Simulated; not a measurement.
# Timings for CF3NSn: PBE, CCSD(T) and more

CF3NSn has 6 atoms, and is taken here with a charge of +1 and with spin multiplicity 2. A run at the CCSD(T)/def2-TZVPP level (205 basis functions) finished in 22 s, on one NVIDIA H100 GPU and 2 threads of an AMD EPYC 7R13 (Zen 3). Every run below took under five minutes.

Neighbour distances: Sn–F 1.88 Å, Sn–C 2.07 Å, C–N 1.15 Å. Single points, computed with an electronic-structure code. Settings: unrestricted; core potential.

| Method | Basis | Energy (hartree) | Correlation energy (hartree) | Wall time | Hardware | Notes |
| --- | --- | --- | --- | --- | --- | --- |
| PBE-D4 | def2-TZVPP (205 functions) | −606.06931 | – | 20 s | 2 threads, AMD EPYC 7R13 (Zen 3) |  |
| r²SCAN-D4 | def2-TZVPP (205 functions) | −606.35201 | – | 49 s | 2 threads, AMD EPYC 7R13 (Zen 3) |  |
| B3LYP-D4 | def2-TZVPP (205 functions) | −606.50047 | – | 2.2 min | 2 threads, AMD EPYC 7R13 (Zen 3) |  |
| PBE0-D4 | def2-TZVPP (205 functions) | −606.03343 | – | 2.7 min | 2 threads, AMD EPYC 7R13 (Zen 3) |  |
| ωB97M-V | def2-TZVPP (205 functions) | −606.28153 | – | 2.7 min | 2 threads, AMD EPYC 7R13 (Zen 3) |  |
| B2PLYP | def2-TZVPP (205 functions) | −605.98424 | – | 4.2 min | 2 threads, AMD EPYC 7R13 (Zen 3) | 9 frozen orbitals |
| MP2 | def2-QZVPP (367 functions) | −605.42160 | −1.62496 | 48 s | 1 × NVIDIA H100 + 2 threads, AMD EPYC 7R13 (Zen 3) | 9 frozen orbitals |
| CCSD(T) | def2-TZVPP (205 functions) | −605.14406 | −1.37173 | 22 s | 1 × NVIDIA H100 + 2 threads, AMD EPYC 7R13 (Zen 3) | 9 frozen orbitals |

No ratio to PBE-D4/def2-TZVPP is drawn for the higher levels, because of different hardware or settings or searches for a lower state.

The CCSD(T)/def2-TZVPP run was launched with `dft run in.yaml --threads 2 --pin off --events-out ev --progress --plain --max-ram 32768MiB --backend cuda --devices 0, --max-vram 18GiB`.

Each time is the wall time of a single run on a shared host, where other jobs can slow it. Other jobs may have used the GPU too. The times of the program are those of a development build of December 2026. Unless noted, its times include a search for a lower state from other starts. Results belong to these settings; their convergence is not shown here.
